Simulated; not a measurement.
# MoBr6 at 2 levels of theory: results, times and hardware

The system is a crystal of composition MoBr6. A run at the r²SCAN level (7 atoms, 6×6×6 k mesh) finished in 22 s, on 1 thread of an Intel Xeon 6975P-C (Granite Rapids). Every run below took under five minutes.

Starting cell: 7 atoms, space group R-3, edges of 7.371 Å, angles of 55.7°, 36.39 Å³ per atom. Relaxation of cell and atoms, run with an electronic-structure code. Settings: plane waves to 420 eV with PAW; a 6×6×6 k mesh; no spin polarisation. PBE took 73 s on 1 thread of an Intel Xeon 6975P-C (Granite Rapids). Result: relaxed volume 34.27 Å³/atom, gap 0.59 eV.

Another cell: 7 atoms, space group R-3, edges of 7.183 Å, angles of 56.3°, 34.27 Å³ per atom. Single point with forces and stress, run with an electronic-structure code. Settings: plane waves to 500 eV with PAW; a 6×6×6 k mesh; no spin polarisation. r²SCAN took 22 s on 1 thread of an Intel Xeon 6975P-C (Granite Rapids). Result: gap 0.73 eV, pressure −1.0 GPa, largest force 0.119 eV/Å.

The r²SCAN run was launched with `dft run input.yaml --threads 1 --pin off --max-ram 2560MiB --backend cpu --events-out ev --progress --plain --runs-dir out`.

Times are wall-clock times, each measured once on a shared host, where other jobs can slow it. The program was a development build of December 2026, and later builds may differ in speed. Gaps are read on the k mesh, which can miss the band edges. Results belong to these settings; their convergence is not shown here.
